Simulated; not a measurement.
# What PBE and BHLYP cost for AlH3OClF

AlH3OClF has 7 atoms, and is taken here as neutral and with spin multiplicity 1. A geometry optimisation at the BHLYP/def2-SVP level (79 basis functions) needed 43 s, on 1 thread of an Arm Neoverse V1. Every run below took under a minute.

Neighbour distances at the start: Al–Cl 2.08 Å, Al–F 1.68 Å, Al–H 1.55 Å, O–H 0.96 to 0.98 Å. No bond of normal length joins AlHClF and H2O, which come within 2.12 Å. Geometry optimisation, run with an electronic-structure code. Settings: def2-SVP (79 functions). BHLYP took 43 s on 1 thread of an Arm Neoverse V1. Result: energy −879.24718 hartree, dipole 4.59 D.

Neighbour distances at the start: Al–Cl 2.10 Å, Al–F 1.67 Å, Al–H 1.57 Å, O–H 0.98 to 0.99 Å. No bond of normal length joins AlHClF and H2O, which come within 1.87 Å. Geometry optimisation, computed with an electronic-structure code. Settings: def2-SVP (79 functions). PBE took 33 s on 1 thread of an Arm Neoverse V2. Result: energy −878.80211 hartree, dipole 4.99 D.

The BHLYP run was launched with `dft run input.yaml --threads 1 --pin off --max-ram 2048MiB --backend cpu --events-out ev --progress --plain --runs-dir out`.

Times are wall-clock times, each measured once on a shared host, where other jobs can slow it. The program was a development build of December 2026, and later builds may differ in speed. Unless noted, its times include a search for a lower state from other starts. Results belong to these settings; their convergence is not shown here.
